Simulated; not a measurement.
What PBE and RPA@PBE cost for Ta4

Ta4 has 4 atoms, and is taken here as neutral and with spin multiplicity 3, which need not be its ground state. A run at the RPA@PBE/def2-TZVP level (160 basis functions) took 12 s, on 4 threads of an Arm Neoverse V1, building on an earlier run. Every run below took under five minutes.

Neighbour distances: Ta–Ta 2.53 to 2.84 Å. Single points, run with an electronic-structure code. Settings: def2-TZVP (160 functions); unrestricted; no search from other starts; core potential; started from an earlier run. Hardware for each run: 4 threads of an Arm Neoverse V1.

Method        Energy (hartree)  Correlation energy (hartree)  Wall time  Notes
PBE-D4        −228.04210        –                             6.0 s
B97M-V        −227.83418        –                             26 s
r²SCAN-D4     −227.96334        –                             46 s
CAM-B3LYP-D4  −227.54544        –                             28 s
PBE0-D4       −227.79425        –                             24 s
ωB97M-V       −227.39476        –                             2.5 min
PBE-QIDH      −227.35780        –                             42 s       no frozen orbitals
RPA@PBE       −227.09439        −2.06527                      12 s       no frozen orbitals

No ratio to PBE-D4 is drawn for the higher levels, because of a start from an earlier run. ⟨S²⟩ of the unrestricted determinant reaches 3.90, against 2.00 for a pure spin state.

The RPA@PBE run was launched with:
    dft run in.yaml --threads 4 --pin off --events-out ev --progress --plain --max-ram 3916MiB

Each time is the wall time of a single run on a shared host, where other jobs can slow it. The program was a development build of December 2026, and later builds may differ in speed. Results belong to these settings; their convergence is not shown here.
